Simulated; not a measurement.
TaAl15O24: results and run times by method

The system is a supercell of composition TaAl15O24 with a charge of +2 per cell. A run at the HSE06 level (40 atoms, 1×1×1 shifted k mesh) needed 30 s, on one NVIDIA H100 GPU and 5 threads of an AMD EPYC 7R13 (Zen 3). Every run below took under a minute.

Cell: 40 atoms, edges of 5.139, 10.279 and 10.279 Å, angles of 55.3°, 8.56 Å³ per atom. Single points with forces, populations and analysis of states, computed with an electronic-structure code. Settings: a 1×1×1 shifted k mesh; no spin polarisation; symmetry off.

Method  Basis        Gap (eV)  Largest force (eV/Å)  Wall time  Hardware
r²SCAN  PAW, 500 eV  4.75      0.093                 15 s       5 threads, AMD EPYC 7R13 (Zen 3)
HSE06   PAW, 420 eV  5.99      0.154                 30 s       1 × NVIDIA H100 + 5 threads, AMD EPYC 7R13 (Zen 3)

No cost ratio is given, since the runs differ in hardware and settings. A busy host probably lengthened the run of HSE06.

The HSE06 run was launched with:
    dft run in.yaml --threads 5 --pin off --max-ram 61750MiB --runs-dir r --events-out ev --progress --plain --backend cuda --devices 0, --max-vram 37GiB

Each time is the wall time of a single run on a shared host, where other jobs can slow it. Other jobs may have used the GPU too. The program was a development build of December 2026, and later builds may differ in speed. Gaps lie between the cell's highest filled and lowest empty level on the k mesh. The 1×1×1 mesh is coarse, and a denser one would cost more. The results hold for the settings shown, and need not be converged.
